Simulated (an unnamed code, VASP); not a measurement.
# What r²SCAN cost for C10H30

The system is a disordered cell of composition C10H30. A relaxation of the atoms at the r²SCAN-D3(BJ) level (40 atoms, 1×1×1 k mesh) took 77 s in the unnamed code, on 1 thread of an Intel Xeon 6975P-C (Granite Rapids).

Starting cell: 40 atoms, edges of 7.719 Å, angles of 90°, 11.50 Å³ per atom. Relaxation of the atoms, computed with the unnamed code. Further output: fields on a grid. Settings: plane waves to 500 eV with PAW; a 1×1×1 k mesh; no spin polarisation. r²SCAN-D3(BJ) took 77 s on 1 thread of an Intel Xeon 6975P-C (Granite Rapids). Result: gap 7.19 eV.

Another structure of this composition, at the start: 40 atoms, edges of 7.166 Å, angles of 90°, 9.20 Å³ per atom. Relaxation of the atoms, run with VASP 6.6.1. Settings: plane waves to 520 eV with PAW (C, H); a 1×1×1 k mesh; no spin polarisation; LDA. Result: gap 5.87 eV.

A busy host probably lengthened the run of LDA.

The r²SCAN-D3(BJ) run was launched with `dft run input.yaml --threads 1 --pin off --max-ram 3072MiB --backend cpu --events-out ev --progress --plain --runs-dir out`.

Times are wall-clock times, each measured once on a host shared with other jobs, which makes it rough. The unnamed code was a development build of December 2026, and later builds may differ in speed. Gaps lie between the cell's highest filled and lowest empty level on the k mesh. The 1×1×1 mesh is coarse, and a denser one would cost more. The results hold for the settings shown, and need not be converged.
